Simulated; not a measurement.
C6H6N3: results and run times by method

C6H6N3 (SMILES C[n+]1ccncc1C#N) has 15 atoms, and is taken here with a charge of +1 and with spin multiplicity 1. A run at the CCSD(T)/def2-SVP level (156 basis functions) finished in 29 s, on 4 threads of an Intel Xeon Platinum 8488C (Sapphire Rapids). Every run below took under a minute.

Neighbour distances: C–N 1.16 to 1.47 Å, C–C 1.39 to 1.42 Å, C–H 1.09 to 1.10 Å. Single points, run with an electronic-structure code. Hardware for each run: 4 threads of an Intel Xeon Platinum 8488C (Sapphire Rapids).

Method   Basis                       Energy (hartree)  Correlation energy (hartree)  Wall time  Notes
MP2      def2-TZVPP (363 functions)  −395.42678        −1.51358                      11 s       9 frozen orbitals
CCSD(T)  def2-SVP (156 functions)    −394.81503        −1.34511                      29 s       9 frozen orbitals

No ratio is drawn from the two times, since the runs differ in settings.

Another geometry was used too. Neighbour distances: C–N 1.14 to 1.44 Å, C–C 1.39 to 1.42 Å, C–H 1.08 to 1.09 Å. Single point, computed with an electronic-structure code. Settings: def2-SVP (156 functions); no search from other starts. r²SCAN-D4 took 1.4 s on 4 threads of an Intel Xeon Platinum 8488C (Sapphire Rapids). Result: energy −395.67943 hartree.

The CCSD(T)/def2-SVP run was launched with:
    dft run input.yaml --threads 4 --pin off --max-ram 7830MiB --events-out events.jsonl --progress --plain --runs-dir runs

Each time is the wall time of a single run on a shared host, where other jobs can slow it. The program was a development build of December 2026, and later builds may differ in speed. Unless noted, its times include a search for a lower state from other starts. Results belong to these settings; their convergence is not shown here.
